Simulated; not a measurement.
The cost of calculations on Si2H2OClF

Si2H2OClF (SMILES O[SiH+][Si](F)Cl) has 7 atoms, and is taken here with a charge of +1 and with spin multiplicity 2. A run at the r²SCAN-D4/def2-SVP level (92 basis functions) finished in 2.7 s, on 2 threads of an Intel Xeon Platinum 8259CL (Cascade Lake). Every run below took under ten seconds.

Neighbour distances include: Si–Cl 1.96 Å, Si–Si 2.27 Å, Si–F 1.60 Å, Si–O 1.59 Å. Single points, computed with an electronic-structure code. Settings: unrestricted. Hardware for each run: 2 threads of an Intel Xeon Platinum 8259CL (Cascade Lake).

Method     Basis                    Energy (hartree)  Wall time  Notes
r²SCAN-D4  def2-SVP (92 functions)  −1214.61856       2.7 s      no search from other starts
HF         STO-3G (39 functions)    −1198.65072       0.42 s

No cost ratio is given, since the runs differ in settings.

The r²SCAN-D4/def2-SVP run was launched with:
    dft run input.yaml --threads 2 --pin off --max-ram 4350MiB --events-out events.jsonl --progress --plain --runs-dir runs

Times are wall-clock times, each measured once on a shared host, where other jobs can slow it. The program was a development build of December 2026, and later builds may differ in speed. Unless noted, its times include a search for a lower state from other starts. The results hold for the settings shown, and need not be converged.
